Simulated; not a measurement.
# What HF and r²SCAN cost for C2H7GaSi

C2H7GaSi (SMILES C1[CH2][GaH2-][SiH+]1) has 11 atoms, and is taken here as neutral and with spin multiplicity 1. A run at the r²SCAN-D4/def2-SVP level (113 basis functions) needed 3.3 s, on 2 threads of an Arm Neoverse V1. Every run below took under ten seconds.

Neighbour distances include: Ga–Si 2.54 Å, Ga–C 2.06 Å, Si–C 1.91 Å, C–C 1.55 Å. Single points, computed with an electronic-structure code. Each one ran with 2 threads of an Arm Neoverse V1.
- r²SCAN-D4 (def2-SVP, 113 functions; no search from other starts): 3.3 s; energy −2294.19457 hartree
- HF (STO-3G, 44 functions): 0.30 s; energy −2265.28879 hartree

No ratio is drawn from the two times, since the runs differ in settings.

The r²SCAN-D4/def2-SVP run was launched with `dft run input.yaml --threads 2 --pin off --max-ram 4350MiB --events-out events.jsonl --progress --plain --runs-dir runs`.

Times are wall-clock times, each measured once on a host shared with other jobs, which makes it rough. The times of the program are those of a development build of December 2026. Unless noted, its times include a search for a lower state from other starts. Results belong to these settings; their convergence is not shown here.
